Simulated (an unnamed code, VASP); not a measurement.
# What PBE0 cost for NaY3SiS7

The system is a periodic cell of composition NaY3SiS7. A run at the PBE0 level (24 atoms, 6×6×2 k mesh) needed 4.6 min in the unnamed code, on 6 threads of an AMD EPYC 9R45 (Zen 5).

Cell: 24 atoms, space group P6_3, edges of 9.985, 9.985 and 5.756 Å, angles of 90°, 90° and 120°, 20.71 Å³ per atom. Single points with forces, stress and field gradients, run with VASP 6.6.1. Settings: a 4×4×5 k mesh; no spin polarisation.
- PBE (plane waves to 400 eV with PAW (Na_pv, S, Si, Y_sv)): gap 2.26 eV, pressure −0.4 GPa, largest force 0.032 eV/Å
- PBEsol (plane waves to 400 eV with PAW (Na_pv, S, Si, Y_sv)): gap 2.17 eV, pressure −3.2 GPa, largest force 0.115 eV/Å
- r²SCAN (plane waves to 440 eV with PAW (Na_pv, S, Si, Y_sv)): gap 2.65 eV, pressure −1.2 GPa, largest force 0.247 eV/Å

Another cell: 24 atoms, space group P6_3, edges of 9.975, 9.975 and 5.705 Å, angles of 90°, 90° and 120°, 20.48 Å³ per atom. Single points with forces, stress, DOS, Bader charges, populations and fields on a grid, run with the unnamed code. Settings: no spin polarisation. Each one ran with 6 threads of an AMD EPYC 9R45 (Zen 5).
- r²SCAN (plane waves to 500 eV with PAW (an earlier set); 6×6×4 mesh; also bands on a path): 82 s; gap 2.56 eV, pressure 0.0 GPa, largest force 0.023 eV/Å
- PBE0 (plane waves to 420 eV with PAW (an earlier set); 6×6×2 mesh): 4.6 min; gap 3.85 eV, pressure −0.7 GPa, largest force 0.074 eV/Å

No cost ratio is given, since the runs differ in settings.

Starting cell: 24 atoms, space group P6_3, edges of 9.766, 9.766 and 5.706 Å, angles of 90°, 90° and 120°, 19.64 Å³ per atom. Relaxation of cell and atoms, computed with the unnamed code. Settings: plane waves to 500 eV with PAW (an earlier set); a 6×6×2 k mesh; no spin polarisation. r²SCAN took 1.8 min on 6 threads of an AMD EPYC 9R45 (Zen 5). Result: relaxed volume 20.48 Å³/atom, gap 2.56 eV.

The PBE0 run was launched with `dft run input.yaml --threads 6 --pin off --max-ram 14336MiB --backend cpu --events-out ev --progress --plain --runs-dir out`.

Times are wall-clock times, each measured once on a shared host, where other jobs can slow it. The unnamed code was a development build of December 2026, and later builds may differ in speed. Gaps are read on the k mesh, which can miss the band edges. The results hold for the settings shown, and need not be converged.
